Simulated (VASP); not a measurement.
What LDA and r²SCAN cost for Ra3Si

The system is a crystal of composition Ra3Si. A run at the r²SCAN level (4 atoms, 6×6×6 k mesh) took 5.4 min in VASP, with 1 MPI rank on an Intel Xeon. Every run below took under ten minutes.

Cell: 4 atoms, space group Pm-3m, edges of 5.660 Å, angles of 90°, 45.32 Å³ per atom. Single points, computed with VASP 6.6.1. Settings: a 6×6×6 k mesh; no spin polarisation. Hardware for each run: 1 MPI rank on an Intel Xeon.

Method  Basis                    Gap (eV)  Pressure (GPa)  Wall time
LDA     PAW (Ra_sv, Si), 500 eV  none      −2.2            74 s
PBEsol  PAW (Ra_sv, Si), 500 eV  none      −1.4            71 s
r²SCAN  PAW (Ra_sv, Si), 550 eV  none      −0.3            5.4 min

No ratio to LDA is drawn for r²SCAN, since the runs differ in settings. The time of r²SCAN includes a first step with PBE, which took 77 s.

Each step of the r²SCAN run was launched with:
    mpirun -np 1 vasp_std > vasp.out

Times are wall-clock times, each measured once on a shared host, where other jobs can slow it. Results belong to these settings; their convergence is not shown here.
